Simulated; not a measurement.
The cost of calculations on CH3Zn

CH3Zn has 5 atoms, and is taken here as neutral and with spin multiplicity 2. A run at the CCSD(T)/def2-TZVPP level (137 basis functions) took 62 s, on 2 threads of an Arm Neoverse V2. Every run below took under five minutes.

Neighbour distances: Zn–C 1.95 Å, C–H 1.10 Å, H–H 0.75 Å. No bond of normal length joins CHZn and H2, which come within 2.63 Å. Single points, run with an electronic-structure code. Settings: def2-TZVPP (137 functions); unrestricted. Each one ran with 2 threads of an Arm Neoverse V2.

Method     Energy (hartree)  Correlation energy (hartree)  Wall time  Notes
PBE-D4     −1818.79164       –                             5.5 s
r²SCAN-D4  −1819.07654       –                             22 s
B3LYP-D4   −1819.17890       –                             8.0 s
PBE0-D4    −1818.81228       –                             14 s
ωB97M-V    −1818.98053       –                             29 s
CCSD(T)    −1817.89796       −0.62958                      62 s       10 frozen orbitals

No ratio to PBE-D4 is drawn for the higher levels, because of different settings or searches for a lower state. ⟨S²⟩ of the unrestricted determinant reaches 1.66, against 0.75 for a pure spin state.

The CCSD(T) run was launched with:
    dft run in.yaml --threads 2 --pin off --events-out ev --progress --plain --max-ram 4352MiB

Times are wall-clock times, each measured once on a shared host, where other jobs can slow it. The program was a development build of December 2026, and later builds may differ in speed. Unless noted, its times include a search for a lower state from other starts. The results hold for the settings shown, and need not be converged.
